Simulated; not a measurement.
How long does HSE06 take for CuSi8O16?

The system is a supercell of composition CuSi8O16. A run at the HSE06 level (25 atoms, 1×1×1 shifted k mesh) needed 15 s, on 8 threads of an Intel Xeon 6975P-C (Granite Rapids). Every run below took under a minute.

Cell: 25 atoms, edges of 8.726, 8.726 and 7.186 Å, angles of 65.7°, 65.7° and 48.6°, 14.65 Å³ per atom. Single points with forces, run with an electronic-structure code. Settings: spin-polarised; total moment held. Each run used 8 threads of an Intel Xeon 6975P-C (Granite Rapids).

Method  Basis                         k mesh         Gap (eV)  Largest force (eV/Å)  Net moment (μB)  Wall time
LDA     PAW (an earlier set), 420 eV  1×1×1 shifted  0.39      0.389                 1.00             1.8 s
PBE     PAW (an earlier set), 420 eV  2×2×2 shifted  0.31      0.174                 1.00             4.5 s
r²SCAN  PAW (an earlier set), 500 eV  1×1×1 shifted  0.92      0.323                 1.00             3.8 s
HSE06   PAW (an earlier set), 420 eV  1×1×1 shifted  1.46      0.385                 1.00             15 s

No ratio to PBE is drawn for r²SCAN or HSE06, since the runs differ in settings. The gap is 1.07 eV wider with HSE06 than with LDA.

The HSE06 run was launched with:
    dft run input.yaml --threads 8 --pin off --max-ram 18841MiB --backend cpu --events-out ev --progress --plain --runs-dir out

Each time is the wall time of a single run on a shared host, where other jobs can slow it. The times of the program are those of a development build of December 2026. With spin, its times can include a search for a lower state. Gaps lie between the cell's highest filled and lowest empty level on the k mesh. The 1×1×1 mesh is coarse, and a denser one would cost more. The results hold for the settings shown, and need not be converged.
